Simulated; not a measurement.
# How long does PBE0 take for Cs3H3?

Cs3H3 has 6 atoms, and is taken here as neutral and with spin multiplicity 1. A run at the PBE0-D4/def2-TZVP level (105 basis functions) finished in 6.0 s, on 4 threads of an Arm Neoverse N1.

Neighbour distances: Cs–Cs 5.33 to 5.80 Å, Cs–H 2.62 to 3.28 Å, H–H 0.75 Å. Single points, computed with an electronic-structure code. Settings: def2-TZVP (105 functions); core potential. Each run used 4 threads of an Arm Neoverse N1.
- PBE-D4 (no search from other starts; started from an earlier run): 2.4 s; energy −62.21669 hartree, HOMO–LUMO gap 0.07 eV
- r²SCAN-D4 (no search from other starts; started from an earlier run): 6.0 s; energy −62.21542 hartree, HOMO–LUMO gap 0.06 eV
- PBE0-D4: 6.0 s; energy −62.19242 hartree, HOMO–LUMO gap 0.42 eV

No ratio to PBE-D4 is drawn for r²SCAN-D4 or PBE0-D4, because of different settings or a start from an earlier run.

The PBE0-D4 run was launched with `dft run in.yaml --threads 4 --pin off --events-out ev --progress --plain --max-ram 3916MiB`.

Each time is the wall time of a single run on a host shared with other jobs, which makes it rough. The program was a development build of December 2026, and later builds may differ in speed. Unless noted, its times include a search for a lower state from other starts. The results hold for the settings shown, and need not be converged.
